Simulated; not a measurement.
# Si2H3S at 2 levels of theory: results, times and hardware

Si2H3S (SMILES [Si][SiH2]S) has 6 atoms, and is taken here as neutral and with spin multiplicity 2. A run at the r²SCAN-D4/def2-SVP level (69 basis functions) finished in 3.3 s, on 1 thread of an Arm Neoverse V2. Every run below took under ten seconds.

Neighbour distances: Si–S 2.24 Å, Si–Si 2.25 Å, S–H 1.32 Å, Si–H 1.48 Å. Single points, computed with an electronic-structure code. Settings: unrestricted. Each one ran with 1 thread of an Arm Neoverse V2.
- r²SCAN-D4 (def2-SVP, 69 functions; no search from other starts): 3.3 s; energy −978.52828 hartree
- HF (STO-3G, 30 functions): 0.36 s; energy −966.03489 hartree

No cost ratio is given, since the runs differ in settings.

The r²SCAN-D4/def2-SVP run was launched with `dft run input.yaml --threads 1 --pin off --max-ram 2610MiB --events-out events.jsonl --progress --plain --runs-dir runs`.

Times are wall-clock times, each measured once on a host shared with other jobs, which makes it rough. The times of the program are those of a development build of December 2026. Unless noted, its times include a search for a lower state from other starts. Results belong to these settings; their convergence is not shown here.
